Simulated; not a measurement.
Timings for SiH2OCl: r²SCAN, CCSD(T) and more

SiH2OCl (SMILES [OH2+][Si]Cl) has 5 atoms, and is taken here with a charge of +1 and with spin multiplicity 1. A run at the CCSD(T)/def2-TZVPP level (143 basis functions) needed 5.4 s, on 2 threads of an Intel Xeon 6975P-C (Granite Rapids). Every run below took under ten seconds.

Neighbour distances: Si–Cl 2.01 Å, Si–O 1.91 Å, O–H 0.97 to 0.98 Å. Single points, computed with an electronic-structure code. Each run used 2 threads of an Intel Xeon 6975P-C (Granite Rapids).

Method   Basis                       Energy (hartree)  Correlation energy (hartree)  HOMO–LUMO gap (eV)  Wall time  Notes
PBE0     def2-TZVPD (147 functions)  −825.57961        –                             5.84                1.9 s      also forces
CCSD(T)  def2-TZVPP (143 functions)  −824.87515        −0.57580                      –                   5.4 s      11 frozen orbitals

No cost ratio is given, since the runs differ in settings.

Another geometry was used too. Neighbour distances: Si–Cl 1.96 Å, Si–O 1.95 Å, O–H 0.97 Å. Single point, computed with an electronic-structure code. Settings: def2-SVP (60 functions); no search from other starts. r²SCAN-D4 took 0.44 s on 2 threads of an Intel Xeon 6975P-C (Granite Rapids). Result: energy −825.48002 hartree, HOMO–LUMO gap 4.17 eV.

The CCSD(T)/def2-TZVPP run was launched with:
    dft run input.yaml --threads 2 --pin off --max-ram 4350MiB --events-out events.jsonl --progress --plain --runs-dir runs

Each time is the wall time of a single run on a host shared with other jobs, which makes it rough. The program was a development build of December 2026, and later builds may differ in speed. Unless noted, its times include a search for a lower state from other starts. Results belong to these settings; their convergence is not shown here.
